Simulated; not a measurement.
What RPBE and ωB97 cost for C3H3FO

C3H3FO has 8 atoms, and is taken here with a charge of +1 and with spin multiplicity 2. A run at the ωB97/6-31G level (51 basis functions) finished in 1.1 s, on 2 threads of an Arm Neoverse V2.

Neighbour distances include: C–F 1.32 Å, C–O 1.34 Å, C–C 1.30 Å, O–H 0.96 Å. Single points with forces, computed with an electronic-structure code. Settings: unrestricted. Each one ran with 2 threads of an Arm Neoverse V2.

Method  Basis                    Energy (hartree)  Wall time  Notes
RPBE    pcseg-2 (192 functions)  −291.08153        4.1 s      scalar-relativistic
ωB97    6-31G (51 functions)     −290.62348        1.1 s

No cost ratio is given, since the runs differ in settings.

The ωB97/6-31G run was launched with:
    dft run in.yaml --threads 2 --pin off --events-out ev --progress --plain --max-ram 4352MiB

Times are wall-clock times, each measured once on a shared host, where other jobs can slow it. The times of the program are those of a development build of December 2026. Unless noted, its times include a search for a lower state from other starts. Results belong to these settings; their convergence is not shown here.
